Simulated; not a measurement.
BaCuAs at 2 levels of theory: results, times and hardware

The system is a crystal of composition BaCuAs. A relaxation of cell and atoms at the r²SCAN level (6 atoms, 12×12×4 k mesh) finished in 8.5 min, on 1 thread of an Arm Neoverse N1. Every run below took under ten minutes.

Starting cell: 6 atoms, space group P6_3/mmc, edges of 4.339, 4.339 and 9.324 Å, angles of 90°, 90° and 120°, 25.34 Å³ per atom. Relaxations of cell and atoms, run with an electronic-structure code. Settings: a 12×12×4 k mesh; no spin polarisation.

Method  Basis        Relaxed volume (Å³/atom)  Gap (eV)  Wall time  Hardware
PBE     PAW, 420 eV  25.52                     none      2.2 min    1 thread, Arm Neoverse V2
r²SCAN  PAW, 500 eV  25.11                     none      8.5 min    1 thread, Arm Neoverse N1

No ratio is drawn from the two times, since the runs differ in hardware and settings.

The r²SCAN run was launched with:
    dft run input.yaml --threads 1 --pin off --max-ram 2560MiB --backend cpu --events-out ev --progress --plain --runs-dir out

Each time is the wall time of a single run on a shared host, where other jobs can slow it. The times of the program are those of a development build of December 2026. The results hold for the settings shown, and need not be converged.
